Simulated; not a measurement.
# What r²SCAN and CCSD(T) cost for C4H8O2Si

C4H8O2Si (SMILES C=CO[SiH2]OC=C) has 15 atoms, and is taken here as neutral and with spin multiplicity 1. A run at the CCSD(T)/def2-SVP level (142 basis functions) needed 29 s, on 4 threads of an Arm Neoverse V1. Every run below took under a minute.

Neighbour distances include: Si–O 1.67 Å, C–O 1.36 Å, C–C 1.34 Å, Si–H 1.48 Å. Single points, computed with an electronic-structure code. Each run used 4 threads of an Arm Neoverse V1.
- MP2 (def2-TZVPP, 340 functions; 11 frozen orbitals): 9.3 s; energy −596.19101 hartree, correlation energy −1.23166 hartree
- CCSD(T) (def2-SVP, 142 functions; 11 frozen orbitals): 29 s; energy −595.57454 hartree, correlation energy −1.08588 hartree

No cost ratio is given, since the runs differ in settings.

Another geometry was used too. Neighbour distances include: Si–O 1.63 Å, C–O 1.35 Å, C–C 1.32 Å, Si–H 1.45 Å. Single point, computed with an electronic-structure code. Settings: def2-SVP (142 functions); no search from other starts. r²SCAN-D4 took 1.9 s on 4 threads of an Arm Neoverse V1. Result: energy −596.66813 hartree.

The CCSD(T)/def2-SVP run was launched with `dft run input.yaml --threads 4 --pin off --max-ram 7830MiB --events-out events.jsonl --progress --plain --runs-dir runs`.

Each time is the wall time of a single run on a shared host, where other jobs can slow it. The program was a development build of December 2026, and later builds may differ in speed. Unless noted, its times include a search for a lower state from other starts. Results belong to these settings; their convergence is not shown here.
